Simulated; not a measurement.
# The cost of calculations on C4H3NO2

C4H3NO2 (SMILES N#CC1=COCO1) has 10 atoms, and is taken here as neutral and with spin multiplicity 1. A run at the r²SCAN-D4/def2-SVP level (113 basis functions) needed 1.9 s, on 2 threads of an Intel Xeon at 2.7 GHz. Every run below took under ten seconds.

Neighbour distances: C–O 1.36 to 1.42 Å, C–N 1.15 Å, C–C 1.34 to 1.40 Å, C–H 1.07 to 1.10 Å. Single points, run with an electronic-structure code. Hardware for each run: 2 threads of an Intel Xeon at 2.7 GHz.

| Method | Basis | Energy (hartree) | Wall time | Notes |
| --- | --- | --- | --- | --- |
| r²SCAN-D4 | def2-SVP (113 functions) | −358.89001 | 1.9 s | no search from other starts |
| HF | STO-3G (38 functions) | −352.73997 | 0.34 s |  |

No ratio is drawn from the two times, since the runs differ in settings.

The r²SCAN-D4/def2-SVP run was launched with `dft run input.yaml --threads 2 --pin off --max-ram 4350MiB --events-out events.jsonl --progress --plain --runs-dir runs`.

Times are wall-clock times, each measured once on a shared host, where other jobs can slow it. The program was a development build of December 2026, and later builds may differ in speed. Unless noted, its times include a search for a lower state from other starts. Results belong to these settings; their convergence is not shown here.
